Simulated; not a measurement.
# How long does B2GP-PLYP take for C2H6MgS2?

C2H6MgS2 (SMILES C[S][Mg][S]C) has 11 atoms, and is taken here as neutral and with spin multiplicity 3, which need not be its ground state. A run at the B2GP-PLYP/ANO-RCC-VTZP level (246 basis functions) took 27 s, on 4 threads of an Intel Xeon 6975P-C (Granite Rapids). Every run below took under a minute.

Neighbour distances: Mg–S 2.28 Å, C–S 1.83 Å, C–H 1.09 Å. Single points, computed with an electronic-structure code. Settings: unrestricted. Hardware for each run: 4 threads of an Intel Xeon 6975P-C (Granite Rapids).

| Method | Basis | Energy (hartree) | Dipole (D) | Wall time | Notes |
| --- | --- | --- | --- | --- | --- |
| revPBE0-D3(BJ) | aug-pcseg-2 (358 functions) | −1076.10359 | – | 41 s |  |
| ωB97M-V | aug-cc-pVDZ (181 functions) | −1076.10541 | 7.17 | 25 s | also forces |
| B2GP-PLYP | ANO-RCC-VTZP (246 functions) | −1078.29698 | – | 27 s | 13 frozen orbitals |

No ratio to revPBE0-D3(BJ)/aug-pcseg-2 is drawn for B2GP-PLYP/ANO-RCC-VTZP, since the runs differ in settings.

The B2GP-PLYP/ANO-RCC-VTZP run was launched with `dft run in.yaml --threads 4 --pin off --events-out ev --progress --plain --max-ram 10444MiB`.

Times are wall-clock times, each measured once on a shared host, where other jobs can slow it. The times of the program are those of a development build of December 2026. Unless noted, its times include a search for a lower state from other starts. Results belong to these settings; their convergence is not shown here.
